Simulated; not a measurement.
# CH5BClNO: results and run times by method

CH5BClNO has 10 atoms, and is taken here as neutral and with spin multiplicity 1. A run at the CCSD(T)/def2-TZVPP level (236 basis functions) took 89 s, on 4 threads of an Arm Neoverse V2.

Neighbour distances include: B–Cl 1.75 Å, C–O 1.43 Å, B–O 1.53 Å, B–N 1.34 Å. The geometry comes from a search for a transition state. Single points, computed with an electronic-structure code. Each run used 4 threads of an Arm Neoverse V2.

| Method | Basis | Energy (hartree) | Correlation energy (hartree) | HOMO–LUMO gap (eV) | Wall time | Notes |
| --- | --- | --- | --- | --- | --- | --- |
| BLYP-D4 | def2-TZVPP (236 functions) | −656.21729 | – | – | 1.5 s |  |
| PBE-D4 | def2-TZVPP (236 functions) | −655.84822 | – | – | 1.5 s |  |
| B97M-V | def2-TZVPP (236 functions) | −656.12474 | – | – | 6.0 s |  |
| r²SCAN-D4 | def2-TZVPP (236 functions) | −656.13108 | – | – | 2.8 s |  |
| HF | STO-3G (34 functions) | −646.86278 | – | – | 0.10 s |  |
| B3LYP-D4 | def2-TZVPP (236 functions) | −656.30115 | – | – | 1.8 s |  |
| PBE0-D4 | def2-TZVPP (236 functions) | −655.89370 | – | 8.11 | 2.1 s |  |
| ωB97M-V | def2-TZVPP (236 functions) | −656.16813 | – | – | 6.0 s |  |
| B2PLYP | def2-TZVPP (236 functions) | −655.98337 | – | – | 3.8 s | 9 frozen orbitals |
| MP2 | def2-QZVPP (448 functions) | −655.40841 | −1.00349 | – | 15 s | 9 frozen orbitals |
| RPA@PBE | def2-TZVPP (236 functions) | −655.81391 | −1.48698 | – | 3.8 s | 9 frozen orbitals |
| CCSD(T) | def2-TZVPP (236 functions) | −655.38953 | −1.00642 | – | 89 s | 9 frozen orbitals |

With matching settings and hardware, B2PLYP/def2-TZVPP took about 2.5 times as long as PBE-D4/def2-TZVPP, RPA@PBE/def2-TZVPP about 2.5 times and CCSD(T)/def2-TZVPP about 59 times. No ratio to PBE-D4/def2-TZVPP is drawn for MP2/def2-QZVPP, since the runs differ in settings.

The CCSD(T)/def2-TZVPP run was launched with `dft run in.yaml --threads 4 --pin off --events-out ev --progress --plain --max-ram 9574MiB`.

Each time is the wall time of a single run on a shared host, where other jobs can slow it. The program was a development build of December 2026, and later builds may differ in speed. Unless noted, its times include a search for a lower state from other starts. Results belong to these settings; their convergence is not shown here.
